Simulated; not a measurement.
# Cs2PdH4: results and run times by method

The system is a crystal of composition Cs2PdH4. A run at the r²SCAN level (14 atoms, 6×6×4 k mesh) took 1.8 min, on 1 thread of an Arm Neoverse V1. Every run below took under five minutes.

Cell: 14 atoms, space group P4_2/mnm, edges of 6.273, 6.273 and 8.977 Å, angles of 90°, 25.23 Å³ per atom. Single points with forces and stress, run with an electronic-structure code. Settings: no spin polarisation. Each run used 1 thread of an Arm Neoverse V1.
- PBE (plane waves to 420 eV with PAW; 4×4×2 mesh): 15 s; gap 2.97 eV, pressure −0.1 GPa, largest force 0.058 eV/Å
- r²SCAN (plane waves to 500 eV with PAW; 6×6×4 mesh; also populations, fields on a grid and field gradients): 1.8 min; gap 3.17 eV, pressure −0.7 GPa, largest force 0.183 eV/Å

No cost ratio is given, since the runs differ in settings.

The r²SCAN run was launched with `dft run input.yaml --threads 1 --pin off --max-ram 2560MiB --backend cpu --events-out ev --progress --plain --runs-dir out`.

Each time is the wall time of a single run on a host shared with other jobs, which makes it rough. The program was a development build of December 2026, and later builds may differ in speed. Gaps are read on the k mesh, which can miss the band edges. The results hold for the settings shown, and need not be converged.
